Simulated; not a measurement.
# What PBEsol and r²SCAN cost for CrGa

The system is a crystal of composition CrGa. A run at the r²SCAN level (4 atoms, 6×6×6 k mesh) needed 14 s, on 1 thread of an AMD EPYC 9R45 (Zen 5). Every run below took under five minutes.

Starting cell: 4 atoms, space group Cmcm, edges of 4.603, 4.603 and 3.212 Å, angles of 90°, 90° and 139.2°, 11.12 Å³ per atom. Relaxation of cell and atoms, run with an electronic-structure code. Settings: plane waves to 420 eV with PAW; a 6×6×6 k mesh; no spin polarisation. PBEsol took 85 s on 1 thread of an Arm Neoverse V2. Result: relaxed volume 12.72 Å³/atom, no gap.

Another cell: 4 atoms, space group Cmcm, edges of 4.616, 4.616 and 3.220 Å, angles of 90°, 90° and 139.1°, 11.22 Å³ per atom. Single point with forces, stress and populations, run with an electronic-structure code. Settings: plane waves to 500 eV with PAW; a 6×6×6 k mesh; spin-polarised. r²SCAN took 14 s on 1 thread of an AMD EPYC 9R45 (Zen 5). Result: no gap, pressure 67.1 GPa, largest force 9.043 eV/Å, net moment 2.55 μB.

The forces show that the atoms are well away from equilibrium.

The r²SCAN run was launched with `dft run input.yaml --threads 1 --pin off --max-ram 2560MiB --backend cpu --events-out ev --progress --plain --runs-dir out`.

Times are wall-clock times, each measured once on a shared host, where other jobs can slow it. The times of the program are those of a development build of December 2026. Some runs may not have reached the lowest state. The results hold for the settings shown, and need not be converged.
